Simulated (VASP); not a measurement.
# The cost of calculations on Ti4C4O

The system is a slab of composition Ti4C4O. A run at the r²SCAN level (9 atoms, 12×12×1 k mesh) needed 19 min in VASP, with 1 MPI rank on an AMD EPYC (Zen 5).

Cell: 9 atoms, edges of 3.060, 3.060 and 27.746 Å, angles of 90°, 90° and 120°. Single points with forces and stress, run with VASP 6.6.1. Settings: plane waves to 520 eV with PAW (C, O, Ti_sv); a 12×12×1 k mesh; no spin polarisation.

| Method | Gap (eV) | Largest force (eV/Å) | Wall time | Hardware | Notes |
| --- | --- | --- | --- | --- | --- |
| PBE | none | 0.873 | 6.7 min | 1 MPI rank, Intel Xeon |  |
| r²SCAN | none | 1.019 | 19 min | 1 MPI rank, AMD EPYC (Zen 5) | also fields on a grid |

No cost ratio is given, since the runs differ in hardware and settings. The forces show that the atoms are well away from equilibrium. The time of r²SCAN includes a first step with PBE, which took 4.7 min.

Each step of the r²SCAN run was launched with `mpirun -np 1 vasp_std > vasp.out`.

Times are wall-clock times, each measured once on a shared host, where other jobs can slow it. The results hold for the settings shown, and need not be converged.
